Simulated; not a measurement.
# CHBCl at 6 levels of theory: results, times and hardware

CHBCl has 4 atoms, and is taken here with a charge of −1 and with spin multiplicity 1. A run at the CCSD(T)/def2-TZVPPD level (142 basis functions) took 17 s, on 2 threads of an Arm Neoverse V1. Every run below took under a minute.

Neighbour distances: C–Cl 1.80 Å, B–Cl 1.72 Å, C–H 1.12 Å. Single points, run with an electronic-structure code. Settings: def2-TZVPPD (142 functions). Each one ran with 2 threads of an Arm Neoverse V1.
- PBE-D4: 2.8 s; energy −523.27507 hartree
- r²SCAN-D4: 3.0 s; energy −523.46865 hartree
- B3LYP-D4: 2.0 s; energy −523.56010 hartree
- PBE0-D4: 1.7 s; energy −523.29469 hartree, HOMO–LUMO gap 2.67 eV
- ωB97M-V: 6.5 s; energy −523.46850 hartree
- CCSD(T) (7 frozen orbitals): 17 s; energy −522.89403 hartree, correlation energy −0.55341 hartree

With matching settings and hardware, r²SCAN-D4 took about 1.1 times as long as PBE-D4, ωB97M-V about 2.3 times and CCSD(T) about 5.9 times. The highest filled level lies above zero in at least one run, where the extra charge is then held only by the finite basis. The T1 diagnostic reaches 0.053, so coupled cluster is less dependable here than usual.

The CCSD(T) run was launched with `dft run in.yaml --threads 2 --pin off --events-out ev --progress --plain --max-ram 4352MiB`.

Each time is the wall time of a single run on a host shared with other jobs, which makes it rough. The program was a development build of December 2026, and later builds may differ in speed. Unless noted, its times include a search for a lower state from other starts. Results belong to these settings; their convergence is not shown here.
